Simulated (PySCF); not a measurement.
# What HF and M06-L cost for TbB3NH15

TbB3NH15 has 20 atoms, and is taken here as neutral and with spin multiplicity 1. A run at the M06-L level (164 basis functions) needed 19 s in PySCF, on 4 threads of an Arm Neoverse V1, building on an earlier run. Every run below took under a minute.

Neighbour distances include: Tb–N 2.50 Å, Tb–B 2.48 Å, Tb–H 2.27 to 2.33 Å, N–H 1.02 Å. Single points with forces, computed with PySCF 2.14.0. Settings: Tb lcecp-1-SVP with ECP54, B def2-SVP, H def2-SVP, N def2-SVP (164 functions); density fitting; 8 f electrons in the core, outside the multiplicity; started from an earlier run. Each one ran with 4 threads of an Arm Neoverse V1.

| Method | Energy (hartree) | HOMO–LUMO gap (eV) | Dipole (D) | Wall time |
| --- | --- | --- | --- | --- |
| M06-L | −174.83332 | 6.71 | 5.57 | 19 s |
| HF | −173.25327 | 13.61 | 5.75 | 4.6 s |

No ratio is drawn from the two times, because of a start from an earlier run.

The M06-L run was launched with `OMP_NUM_THREADS=4 python run.py`.

Times are wall-clock times, each measured once on a shared host, where other jobs can slow it. Results belong to these settings; their convergence is not shown here.
